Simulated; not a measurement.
CHBCl at 6 levels of theory: results, times and hardware

CHBCl (SMILES [CH-]=BCl) has 4 atoms, and is taken here with a charge of −1 and with spin multiplicity 1. A run at the CCSD(T)/def2-TZVPPD level (142 basis functions) took 11 s, on 2 threads of an Arm Neoverse V1. Every run below took under a minute.

Neighbour distances: B–Cl 1.76 Å, B–C 1.31 Å, C–H 1.07 Å. Single points, computed with an electronic-structure code. Settings: def2-TZVPPD (142 functions). Each one ran with 2 threads of an Arm Neoverse V1.

Method     Energy (hartree)  Correlation energy (hartree)  HOMO–LUMO gap (eV)  Wall time  Notes
PBE-D4     −523.50208        –                             –                   1.2 s
r²SCAN-D4  −523.70518        –                             –                   2.7 s
B3LYP-D4   −523.80625        –                             –                   1.8 s
PBE0-D4    −523.54205        –                             3.58                1.4 s
ωB97M-V    −523.72901        –                             –                   5.5 s
CCSD(T)    −523.13547        −0.51147                      –                   11 s       7 frozen orbitals

With matching settings and hardware, r²SCAN-D4 took about 2.3 times as long as PBE-D4, ωB97M-V about 4.6 times and CCSD(T) about 9.2 times.

The CCSD(T) run was launched with:
    dft run in.yaml --threads 2 --pin off --events-out ev --progress --plain --max-ram 4352MiB

Times are wall-clock times, each measured once on a host shared with other jobs, which makes it rough. The program was a development build of December 2026, and later builds may differ in speed. Unless noted, its times include a search for a lower state from other starts. The results hold for the settings shown, and need not be converged.
